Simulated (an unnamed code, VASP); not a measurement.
# Timings for Al2BiAs: PBE, HSE06 and more

The system is a crystal of composition Al2BiAs. A run at the HSE06 level (8 atoms, 4×2×4 k mesh) needed 51 s in the unnamed code, on one NVIDIA H100 GPU and 2 threads of an AMD EPYC 7R13 (Zen 3).

Cell: 8 atoms, space group Pmn2_1, edges of 4.252, 8.531 and 5.984 Å, angles of 90°, 27.13 Å³ per atom. Single points with forces, stress and bands on a path, computed with the unnamed code. Settings: no spin polarisation.

| Method | Basis | k mesh | Gap (eV) | Pressure (GPa) | Largest force (eV/Å) | Wall time | Hardware | Notes |
| --- | --- | --- | --- | --- | --- | --- | --- | --- |
| PBE | PAW, 420 eV | 6×4×4 | 0.09 | 1.6 | 0.038 | 27 s | 2 threads, AMD EPYC 7R13 (Zen 3) | also fields on a grid |
| r²SCAN | PAW, 500 eV | 6×4×4 | 0.56 | 0.0 | 0.005 | 24 s | 2 threads, AMD EPYC 7R13 (Zen 3) |  |
| HSE06 | PAW, 420 eV | 4×2×4 | 0.75 | −0.1 | 0.064 | 51 s | 1 × NVIDIA H100 + 2 threads, AMD EPYC 7R13 (Zen 3) |  |

No ratio to PBE is drawn for r²SCAN or HSE06, since the runs differ in hardware or settings.

Starting cell: 8 atoms, space group Pmn2_1, edges of 4.289, 8.619 and 6.050 Å, angles of 90°, 27.96 Å³ per atom. Relaxation of cell and atoms, run with VASP 6.6.1. Settings: plane waves to 550 eV with PAW (Al, As, Bi_d); a 6×4×4 k mesh; no spin polarisation. r²SCAN result: relaxed volume 27.07 Å³/atom, gap 0.57 eV.

r²SCAN includes a first relaxation with PBE.

Each step of the r²SCAN (VASP) run was launched with `mpirun -np 1 vasp_std > vasp.out`.

Times are wall-clock times, each measured once on a host shared with other jobs, which makes it rough. Other jobs may have used the GPU too. The unnamed code was a development build of December 2026, and later builds may differ in speed. Gaps are read on the k mesh, which can miss the band edges. Results belong to these settings; their convergence is not shown here.
